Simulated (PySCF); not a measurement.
# How long does PBE0 take for C4H8GeO?

C4H8GeO (SMILES [GeH3][O]C1C2CC21) has 14 atoms, and is taken here as neutral and with spin multiplicity 1. An NMR calculation at the PBE0/pcSseg-1 level (166 basis functions) finished in 18 s in PySCF, on 1 thread of an Arm Neoverse V1. Every run below took under five minutes.

Neighbour distances include: Ge–O 1.79 Å, C–O 1.37 Å, C–C 1.49 to 1.50 Å, Ge–H 1.53 to 1.54 Å. NMR calculations, computed with PySCF 2.14.0 (with in-house routines). Settings: density fitting. Each one ran with 1 thread of an Arm Neoverse V1.
- PBE0 (pcSseg-1, 166 functions; continuum solvent, chloroform): 18 s; mean C shielding 162.7 ppm, mean H shielding 28.41 ppm, HOMO–LUMO gap 7.68 eV
- ωB97X-D (pcSseg-2, 355 functions): 90 s; mean C shielding 160.4 ppm, mean H shielding 28.54 ppm, HOMO–LUMO gap 10.81 eV

No cost ratio is given, since the runs differ in settings.

Times are wall-clock times, each measured once on a shared host, where other jobs can slow it. Results belong to these settings; their convergence is not shown here.
